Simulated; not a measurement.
# Timings for C2H2AlLi: HF and r²SCAN

C2H2AlLi has 6 atoms, and is taken here as neutral and with spin multiplicity 1. A run at the r²SCAN-D4/def2-SVP level (65 basis functions) needed 1.1 s, on 2 threads of an Arm Neoverse V1.

Neighbour distances include: Al–C 1.97 Å, Li–Al 2.68 Å, C–C 1.22 Å, Li–C 2.24 to 2.42 Å. Single points, computed with an electronic-structure code. Hardware for each run: 2 threads of an Arm Neoverse V1.

| Method | Basis | Energy (hartree) | Wall time | Notes |
| --- | --- | --- | --- | --- |
| r²SCAN-D4 | def2-SVP (65 functions) | −327.00298 | 1.1 s | no search from other starts |
| HF | STO-3G (26 functions) | −322.21594 | 0.08 s |  |

No cost ratio is given, since the runs differ in settings.

The r²SCAN-D4/def2-SVP run was launched with `dft run input.yaml --threads 2 --pin off --max-ram 4350MiB --events-out events.jsonl --progress --plain --runs-dir runs`.

Times are wall-clock times, each measured once on a host shared with other jobs, which makes it rough. The program was a development build of December 2026, and later builds may differ in speed. Unless noted, its times include a search for a lower state from other starts. Results belong to these settings; their convergence is not shown here.
